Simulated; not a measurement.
# BAsH3F: results and run times by method

BAsH3F (SMILES FB[AsH2]) has 6 atoms, and is taken here as neutral and with spin multiplicity 3, which need not be its ground state. A run at the PBE0-DH/ANO-RCC-VTZP level (145 basis functions) finished in 15 s, on 2 threads of an Arm Neoverse V2. Every run below took under a minute.

Neighbour distances: B–As 2.03 Å, B–F 1.32 Å, As–H 1.52 Å, B–H 1.20 Å. Single points, run with an electronic-structure code. Settings: unrestricted. Each run used 2 threads of an Arm Neoverse V2.

| Method | Basis | Energy (hartree) | Dipole (D) | Wall time | Notes |
| --- | --- | --- | --- | --- | --- |
| BLYP-D3(BJ) | STO-3G (31 functions) | −2335.04784 | 1.59 | 0.70 s | also forces |
| PBE0-DH | ANO-RCC-VTZP (145 functions) | −2386.78476 | – | 15 s | 11 frozen orbitals |

No ratio is drawn from the two times, since the runs differ in settings.

The PBE0-DH/ANO-RCC-VTZP run was launched with `dft run in.yaml --threads 2 --pin off --events-out ev --progress --plain --max-ram 4352MiB`.

Times are wall-clock times, each measured once on a shared host, where other jobs can slow it. The times of the program are those of a development build of December 2026. Unless noted, its times include a search for a lower state from other starts. Results belong to these settings; their convergence is not shown here.
